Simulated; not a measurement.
# How long does CCSD(T) take for BSi2H3S?

BSi2H3S has 7 atoms, and is taken here as neutral and with spin multiplicity 1. A run at the CCSD(T)/def2-TZVPP level (199 basis functions) finished in 33 s, on 2 threads of an AMD EPYC 7B13 (Zen 3). Every run below took under a minute.

Neighbour distances include: Si–S 2.25 Å, Si–Si 2.21 Å, B–S 1.90 Å, B–Si 1.97 to 2.12 Å. Single points, computed with an electronic-structure code. Settings: def2-TZVPP (199 functions). Each run used 2 threads of an AMD EPYC 7B13 (Zen 3).
- PBE-D4: 2.1 s; energy −1003.32221 hartree
- r²SCAN-D4: 4.3 s; energy −1003.72035 hartree
- B3LYP-D4: 2.9 s; energy −1003.88257 hartree
- PBE0-D4: 3.1 s; energy −1003.40610 hartree, HOMO–LUMO gap 4.16 eV
- ωB97M-V: 9.0 s; energy −1003.73374 hartree
- CCSD(T) (16 frozen orbitals): 33 s; energy −1002.37129 hartree, correlation energy −0.59380 hartree

With matching settings and hardware, r²SCAN-D4 took about 2.0 times as long as PBE-D4, ωB97M-V about 4.3 times and CCSD(T) about 15 times.

The CCSD(T) run was launched with `dft run in.yaml --threads 2 --pin off --events-out ev --progress --plain --max-ram 4352MiB`.

Each time is the wall time of a single run on a host shared with other jobs, which makes it rough. The times of the program are those of a development build of December 2026. Unless noted, its times include a search for a lower state from other starts. The results hold for the settings shown, and need not be converged.
